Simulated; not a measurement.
# Timings for C6H9Al: HF and r²SCAN

C6H9Al (SMILES C1=C[CH]2CC1[CH2][AlH]2) has 16 atoms, and is taken here as neutral and with spin multiplicity 1. A run at the r²SCAN-D4/def2-SVP level (147 basis functions) needed 2.0 s, on 4 threads of an Arm Neoverse V2. Every run below took under ten seconds.

Neighbour distances: Al–C 2.00 to 2.02 Å, C–C 1.33 to 1.55 Å, Al–H 1.53 Å, C–H 1.08 to 1.10 Å. Single points, run with an electronic-structure code. Each run used 4 threads of an Arm Neoverse V2.
- r²SCAN-D4 (def2-SVP, 147 functions; no search from other starts): 2.0 s; energy −476.02795 hartree
- HF (STO-3G, 48 functions): 0.18 s; energy −468.67812 hartree

No cost ratio is given, since the runs differ in settings.

The r²SCAN-D4/def2-SVP run was launched with `dft run input.yaml --threads 4 --pin off --max-ram 7830MiB --events-out events.jsonl --progress --plain --runs-dir runs`.

Each time is the wall time of a single run on a shared host, where other jobs can slow it. The times of the program are those of a development build of December 2026. Unless noted, its times include a search for a lower state from other starts. Results belong to these settings; their convergence is not shown here.
